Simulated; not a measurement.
The cost of calculations on AgSe2

AgSe2 has 3 atoms, and is taken here as neutral and with spin multiplicity 4, which need not be its ground state. A run at the CCSD(T)/def2-SVP level (95 basis functions) took 11 s, on 4 threads of an Arm Neoverse V2, building on an earlier run. Every run below took under a minute.

Neighbour distances: Se–Se 2.19 Å. No bond of normal length joins Ag and Se2, which come within 3.37 Å. Single points, computed with an electronic-structure code. Settings: unrestricted; no search from other starts; core potential; started from an earlier run. Hardware for each run: 4 threads of an Arm Neoverse V2.

Method     Basis                      Energy (hartree)  Correlation energy (hartree)  Wall time  Notes
PBE-D4     def2-TZVP (136 functions)  −4949.39483       –                             2.1 s
B97M-V     def2-TZVP (136 functions)  −4949.20124       –                             9.5 s
r²SCAN-D4  def2-TZVP (136 functions)  −4950.11857       –                             6.0 s
LC-ωPBE    def2-TZVP (136 functions)  −4949.42812       –                             4.7 s
PBE0-D4    def2-TZVP (136 functions)  −4949.52088       –                             3.8 s
ωB97M-V    def2-TZVP (136 functions)  −4949.74541       –                             13 s
B2PLYP     def2-TZVP (136 functions)  −4949.18829       –                             5.5 s      18 frozen orbitals
MP2        def2-TZVP (136 functions)  −4946.79026       −0.97432                      4.3 s      18 frozen orbitals
RPA@PBE    def2-TZVP (136 functions)  −4947.12901       −1.37160                      3.7 s      18 frozen orbitals
CCSD(T)    def2-SVP (95 functions)    −4945.97177       −0.78657                      11 s       18 frozen orbitals

No ratio to PBE-D4/def2-TZVP is drawn for the higher levels, because of different settings or a start from an earlier run.

The CCSD(T)/def2-SVP run was launched with:
    dft run in.yaml --threads 4 --pin off --events-out ev --progress --plain --max-ram 3916MiB

Times are wall-clock times, each measured once on a host shared with other jobs, which makes it rough. The times of the program are those of a development build of December 2026. The results hold for the settings shown, and need not be converged.
